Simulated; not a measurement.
Timings for C3O3W: PBE, PBE0 and more

C3O3W has 7 atoms, and is taken here with a charge of +1 and with spin multiplicity 2. A run at the PBE0-D4/def2-SVP level (116 basis functions) needed 12 s, on 4 threads of an Intel Xeon 6975P-C (Granite Rapids). Every run below took under five minutes.

Neighbour distances: W–C 1.97 to 2.09 Å, C–O 1.13 Å. Single points, computed with an electronic-structure code. Settings: unrestricted; core potential. Each run used 4 threads of an Intel Xeon 6975P-C (Granite Rapids).

Method     Basis                     Energy (hartree)  Wall time  Notes
LDA        def2-TZVPP                −404.16306        13 s
PBE-D4     def2-TZVPP                −406.60553        28 s
r²SCAN-D4  def2-TZVPP                −406.78855        61 s
B3LYP-D4   def2-TZVPP                −406.94542        57 s
PBE0-D4    def2-SVP (116 functions)  −406.11791        12 s
ωB97M-V    def2-TZVPP                −406.73808        2.5 min
B2PLYP     def2-TZVPP                −406.57169        68 s       6 frozen orbitals

No ratio to PBE-D4/def2-TZVPP is drawn for the higher levels, because of different settings or searches for a lower state. ⟨S²⟩ of the unrestricted determinant reaches 1.62, against 0.75 for a pure spin state.

The PBE0-D4/def2-SVP run was launched with:
    dft run input.yaml --threads 4 --pin off --max-ram 10240MiB --backend cpu --events-out ev --progress --plain --runs-dir out

Times are wall-clock times, each measured once on a host shared with other jobs, which makes it rough. The times of the program are those of a development build of December 2026. Unless noted, its times include a search for a lower state from other starts. The results hold for the settings shown, and need not be converged.
